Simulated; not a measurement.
# RhHg2 at 2 levels of theory: results, times and hardware

The system is a crystal of composition RhHg2. A relaxation of cell and atoms at the r²SCAN level (3 atoms, 10×10×16 k mesh) needed 3.9 min, on 1 thread of an Arm Neoverse V1.

Starting cell: 3 atoms, space group P4/mmm, edges of 4.606, 4.606 and 3.037 Å, angles of 90°, 21.47 Å³ per atom. Relaxations of cell and atoms, computed with an electronic-structure code. Settings: a 10×10×16 k mesh; no spin polarisation.

| Method | Basis | Relaxed volume (Å³/atom) | Gap (eV) | Wall time | Hardware |
| --- | --- | --- | --- | --- | --- |
| PBE | PAW, 420 eV | 21.96 | none | 66 s | 1 thread, Arm Neoverse V2 |
| r²SCAN | PAW, 500 eV | 21.25 | none | 3.9 min | 1 thread, Arm Neoverse V1 |

No cost ratio is given, since the runs differ in hardware and settings.

The r²SCAN run was launched with `dft run input.yaml --threads 1 --pin off --max-ram 2560MiB --backend cpu --events-out ev --progress --plain --runs-dir out`.

Times are wall-clock times, each measured once on a shared host, where other jobs can slow it. The times of the program are those of a development build of December 2026. The results hold for the settings shown, and need not be converged.
